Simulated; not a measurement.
How long does CCSD(T) take for C2HFSn?

C2HFSn (SMILES FC=[C]=[Sn]) has 5 atoms, and is taken here as neutral and with spin multiplicity 1. A run at the CCSD(T)/def2-TZVPP level (157 basis functions) finished in 3.4 min, on 1 thread of an AMD EPYC (Zen 3). Every run below took under five minutes.

Neighbour distances: Sn–C 1.99 Å, C–F 1.36 Å, C–C 1.31 Å, C–H 1.09 Å. Single points, computed with an electronic-structure code. Hardware for each run: 1 thread of an AMD EPYC (Zen 3).

Method     Basis                    Energy (hartree)  HOMO–LUMO gap (eV)  Wall time  Notes
r²SCAN-D4  def2-SVP (73 functions)  −390.71300        1.68                4.5 s      no search from other starts; core potential
HF         STO-3G (43 functions)    −6136.55845       –                   1.7 s

No cost ratio is given, since the runs differ in settings.

Another geometry was used too. Neighbour distances: Sn–C 1.99 Å, C–F 1.35 Å, C–C 1.33 Å, C–H 1.11 Å. Single point, computed with an electronic-structure code. Settings: def2-TZVPP (157 functions); core potential. CCSD(T) (7 frozen orbitals) took 3.4 min on 1 thread of an AMD EPYC (Zen 3). Result: energy −389.97614 hartree, correlation energy −0.90109 hartree.

The CCSD(T)/def2-TZVPP run was launched with:
    dft run input.yaml --threads 1 --pin off --max-ram 2610MiB --events-out events.jsonl --progress --plain --runs-dir runs

Times are wall-clock times, each measured once on a shared host, where other jobs can slow it. The program was a development build of December 2026, and later builds may differ in speed. Unless noted, its times include a search for a lower state from other starts. The results hold for the settings shown, and need not be converged.
